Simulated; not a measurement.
# How long does CCSD(T) take for SiNHO?

SiNHO has 4 atoms, and is taken here as neutral and with spin multiplicity 1. A run at the CCSD(T)/def2-QZVPP level (214 basis functions) needed 2.8 min, on 1 thread of an Arm Neoverse V1. Every run below took under five minutes.

Neighbour distances: Si–N 1.77 Å, N–O 1.27 Å, N–H 1.03 Å. Single points, run with an electronic-structure code.

| Method | Basis | Energy (hartree) | Correlation energy (hartree) | Wall time | Hardware | Notes |
| --- | --- | --- | --- | --- | --- | --- |
| BLYP | def2-QZVPP (214 functions) | −420.02220 | – | 41 s | 1 thread, Arm Neoverse V1 | unrestricted |
| PBE | def2-QZVPP (214 functions) | −419.74838 | – | 38 s | 1 thread, Arm Neoverse V1 | unrestricted |
| B97M-V | def2-QZVPP (214 functions) | −419.90791 | – | 2.2 min | 1 thread, Arm Neoverse V1 | unrestricted |
| r²SCAN | def2-QZVPP (214 functions) | −419.92516 | – | 1.7 min | 1 thread, Arm Neoverse V1 | unrestricted |
| HF | def2-QZVPP (214 functions) | −418.78948 | – | 52 s | 1 thread, Arm Neoverse V1 | unrestricted |
| B3LYP | def2-QZVPP (214 functions) | −420.03879 | – | 65 s | 1 thread, Arm Neoverse V1 | unrestricted |
| PBE0 | def2-QZVPP (214 functions) | −419.74986 | – | 62 s | 1 thread, Arm Neoverse V1 | unrestricted |
| ωB97M-V | def2-QZVPP (214 functions) | −419.95569 | – | 2.0 min | 1 thread, Arm Neoverse V1 | unrestricted |
| B2PLYP | def2-QZVPP (214 functions) | −419.81055 | – | 99 s | 1 thread, Arm Neoverse V1 | 7 frozen orbitals; unrestricted |
| RPA@PBE | cc-pVDZ (51 functions) | −419.32796 | −0.70156 | 11 s | 1 thread, AMD EPYC 7R13 (Zen 3) | 7 frozen orbitals; unrestricted |
| CCSD(T) | def2-QZVPP (214 functions) | −419.36937 | −0.63554 | 2.8 min | 1 thread, Arm Neoverse V1 | 7 frozen orbitals |
| CCSDT(Q) | cc-pVDZ (51 functions) | −419.15712 | −0.49839 | 9.5 s | 1 × NVIDIA H100 + 2 threads, AMD EPYC 7R13 (Zen 3) | 7 frozen orbitals |

No ratio to PBE/def2-QZVPP is drawn for the higher levels, because of different hardware or settings or searches for a lower state. ⟨S²⟩ of the unrestricted determinant reaches 1.04, against 0.00 for a pure spin state. A busy host probably lengthened the run of CCSDT(Q)/cc-pVDZ.

The CCSD(T)/def2-QZVPP run was launched with `dft run in.yaml --threads 1 --pin off --events-out ev --progress --plain --max-ram 2393MiB`.

Times are wall-clock times, each measured once on a shared host, where other jobs can slow it. Other jobs may have used the GPU too. The times of the program are those of a development build of December 2026. Unless noted, its times include a search for a lower state from other starts. The results hold for the settings shown, and need not be converged.
